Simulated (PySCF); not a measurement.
# Timings for CH8ClNSi2: KT2 and PBE0

CH8ClNSi2 (SMILES C[SiH](Cl)[SiH2]N) has 13 atoms, and is taken here as neutral and with spin multiplicity 1. A TDDFT calculation at the PBE0/def2-SVPD level (179 basis functions) finished in 18 s in PySCF, on 1 thread of an Arm Neoverse V1. Every run below took under a minute.

Neighbour distances include: Si–Cl 2.05 Å, Si–Si 2.31 Å, Si–N 1.72 Å, Si–C 1.90 Å. TDDFT calculations with polarisability, run with PySCF 2.14.0 (with in-house routines). Settings: def2-SVPD (179 functions); density fitting. Hardware for each run: 1 thread of an Arm Neoverse V1.

| Method | Lowest singlet excitation (eV) | HOMO–LUMO gap (eV) | Wall time | Notes |
| --- | --- | --- | --- | --- |
| KT2 | 4.78 | 4.67 | 26 s | 1 singlet; Tamm–Dancoff; also fields on a grid |
| PBE0 | 5.59 | 6.90 | 18 s | 6 singlets and 2 triplets |

No ratio is drawn from the two times, since the runs differ in settings.

Each time is the wall time of a single run on a host shared with other jobs, which makes it rough. Results belong to these settings; their convergence is not shown here.
